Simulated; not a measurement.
# Timings for Mg2YCdSe: PBE and r²SCAN

The system is a crystal of composition Mg2YCdSe. A run at the r²SCAN level (5 atoms, 12×12×4 k mesh) finished in 71 s, on 1 thread of an Arm Neoverse V2. Every run below took under five minutes.

Cell: 5 atoms, space group P3m1, edges of 4.349, 4.349 and 7.795 Å, angles of 90°, 90° and 120°, 25.53 Å³ per atom. Single points with forces and stress, run with an electronic-structure code. Settings: a 12×12×4 k mesh; no spin polarisation. Each one ran with 1 thread of an Arm Neoverse V2.

| Method | Basis | Gap (eV) | Pressure (GPa) | Largest force (eV/Å) | Wall time | Notes |
| --- | --- | --- | --- | --- | --- | --- |
| PBE | PAW, 420 eV | none | 0.0 | 0.004 | 2.8 min | also bands on a path, DOS, Bader charges, populations and fields on a grid |
| r²SCAN | PAW, 500 eV | none | −0.9 | 0.215 | 71 s |  |

No cost ratio is given, since the runs differ in settings.

The r²SCAN run was launched with `dft run input.yaml --threads 1 --pin off --max-ram 2560MiB --backend cpu --events-out ev --progress --plain --runs-dir out`.

Times are wall-clock times, each measured once on a shared host, where other jobs can slow it. The times of the program are those of a development build of December 2026. Results belong to these settings; their convergence is not shown here.
